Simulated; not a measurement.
# C2H4FNSi: results and run times by method

C2H4FNSi has 9 atoms, and is taken here with a charge of +1 and with spin multiplicity 2. A run at the CCSD(T)/def2-TZVPP level (222 basis functions) finished in 83 s, on one NVIDIA H100 GPU and 1 thread of an AMD EPYC 7R13 (Zen 3). Every run below took under five minutes.

Neighbour distances include: Si–F 1.62 Å, Si–C 1.85 to 1.86 Å, C–N 1.16 Å, Si–H 1.48 Å. The geometry need not be a minimum. Single points, computed with an electronic-structure code. Settings: unrestricted. Each run used one NVIDIA H100 GPU and 1 thread of an AMD EPYC 7R13 (Zen 3).

| Method | Basis | Energy (hartree) | Correlation energy (hartree) | Wall time | Notes |
| --- | --- | --- | --- | --- | --- |
| PBE | def2-TZVP (185 functions) | −522.04855 | – | 7.5 s |  |
| r²SCAN | def2-TZVP (185 functions) | −522.31230 | – | 8.0 s |  |
| B3LYP | def2-TZVP (185 functions) | −522.47570 | – | 5.5 s |  |
| PBE0 | def2-TZVP (185 functions) | −522.06657 | – | 6.5 s |  |
| ωB97M-V | def2-TZVP (185 functions) | −522.34372 | – | 15 s |  |
| B2PLYP | def2-TZVP (185 functions) | −522.15762 | – | 12 s | 9 frozen orbitals |
| MP2 | def2-QZVPP (418 functions) | −521.55542 | −0.86999 | 37 s | 9 frozen orbitals |
| CCSD(T) | def2-TZVPP (222 functions) | −521.56251 | −0.89692 | 83 s | 9 frozen orbitals |

No ratio to PBE/def2-TZVP is drawn for the higher levels, because of different settings or searches for a lower state. The T1 diagnostic reaches 0.086, so coupled cluster is less dependable here than usual.

The CCSD(T)/def2-TZVPP run was launched with `dft run in.yaml --threads 1 --pin off --events-out ev --progress --plain --max-ram 24576MiB --backend cuda --devices 0, --max-vram 18GiB`.

Each time is the wall time of a single run on a shared host, where other jobs can slow it. Other jobs may have used the GPU too. The program was a development build of December 2026, and later builds may differ in speed. Unless noted, its times include a search for a lower state from other starts. Results belong to these settings; their convergence is not shown here.
